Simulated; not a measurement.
# Timings for AlSiNH6: PBE, MP2 and more

AlSiNH6 has 9 atoms, and is taken here with a charge of +1 and with spin multiplicity 2. A run at the MP2/def2-QZVPP level (377 basis functions) needed 43 s, on 2 threads of an Arm Neoverse V1. Every run below took under a minute.

Neighbour distances include: Si–N 1.73 Å, Al–N 1.78 Å, Si–H 1.49 Å, Al–H 1.58 Å. Single points, computed with an electronic-structure code. Settings: unrestricted. Each run used 2 threads of an Arm Neoverse V1.

| Method | Basis | Energy (hartree) | Correlation energy (hartree) | Wall time | Notes |
| --- | --- | --- | --- | --- | --- |
| PBE-D4 | def2-TZVPP (199 functions) | −589.64404 | – | 13 s |  |
| r²SCAN-D4 | def2-TZVPP (199 functions) | −589.91853 | – | 28 s |  |
| B3LYP-D4 | def2-TZVPP (199 functions) | −590.06366 | – | 21 s |  |
| PBE0-D4 | def2-TZVPP (199 functions) | −589.69642 | – | 18 s |  |
| ωB97M-V | def2-TZVPP (199 functions) | −589.92187 | – | 31 s |  |
| B2PLYP | def2-TZVPP (199 functions) | −589.71323 | – | 18 s | 11 frozen orbitals |
| MP2 | def2-TZVPP (199 functions) | −588.93365 | −0.36628 | 6.5 s | 11 frozen orbitals |
| MP2 | def2-QZVPP (377 functions) | −588.98114 | −0.39375 | 43 s | 11 frozen orbitals |

No ratio to PBE-D4/def2-TZVPP is drawn for the higher levels, because of different settings or searches for a lower state.

The MP2/def2-QZVPP run was launched with `dft run in.yaml --threads 2 --pin off --events-out ev --progress --plain --max-ram 4352MiB`.

Times are wall-clock times, each measured once on a shared host, where other jobs can slow it. The times of the program are those of a development build of December 2026. Unless noted, its times include a search for a lower state from other starts. The results hold for the settings shown, and need not be converged.
